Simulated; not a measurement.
# What HF and r²SCAN cost for InH3O2Br

InH3O2Br has 7 atoms, and is taken here with a charge of +1 and with spin multiplicity 1. A run at the r²SCAN-D4/def2-SVP level (101 basis functions) needed 3.3 s, on 2 threads of an Intel Xeon at 2.5 GHz (Skylake/Cascade Lake). Every run below took under ten seconds.

Neighbour distances: In–O 2.37 to 2.51 Å, O–Br 1.69 Å, Br–H 1.42 Å, O–H 0.96 Å. Single points, computed with an electronic-structure code. Each run used 2 threads of an Intel Xeon at 2.5 GHz (Skylake/Cascade Lake).
- r²SCAN-D4 (def2-SVP, 101 functions; no search from other starts; core potential): 3.3 s; energy −2915.78651 hartree
- HF (STO-3G, 58 functions): 2.2 s; energy −8376.64818 hartree

No cost ratio is given, since the runs differ in settings.

The r²SCAN-D4/def2-SVP run was launched with `dft run input.yaml --threads 2 --pin off --max-ram 4350MiB --events-out events.jsonl --progress --plain --runs-dir runs`.

Each time is the wall time of a single run on a shared host, where other jobs can slow it. The times of the program are those of a development build of December 2026. Unless noted, its times include a search for a lower state from other starts. The results hold for the settings shown, and need not be converged.
